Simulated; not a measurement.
# Timings for Ru14P: LDA, r²SCAN and more

The system is a supercell of composition Ru14P. A run at the r²SCAN level (15 atoms, 4×4×2 k mesh) needed 4.4 s, on one NVIDIA H100 GPU and 2 threads of an AMD EPYC 7R13 (Zen 3). Every run below took under ten seconds.

Cell: 15 atoms, edges of 5.445, 5.445 and 8.574 Å, angles of 90°, 90° and 120°, 14.68 Å³ per atom. Single points with forces, run with an electronic-structure code. Settings: a 4×4×2 k mesh; no spin polarisation. Each run used one NVIDIA H100 GPU and 2 threads of an AMD EPYC 7R13 (Zen 3).
- LDA (plane waves to 420 eV with PAW (an earlier set)): 3.5 s; no gap, largest force 0.189 eV/Å
- PBEsol (plane waves to 420 eV with PAW (an earlier set)): 2.7 s; no gap, largest force 0.119 eV/Å
- r²SCAN (plane waves to 500 eV with PAW (an earlier set)): 4.4 s; no gap, largest force 0.118 eV/Å

No ratio to LDA is drawn for r²SCAN, since the runs differ in settings.

Each time is the wall time of a single run on a host shared with other jobs, which makes it rough. Other jobs may have used the GPU too. The program was a development build of December 2026, and later builds may differ in speed. The results hold for the settings shown, and need not be converged.
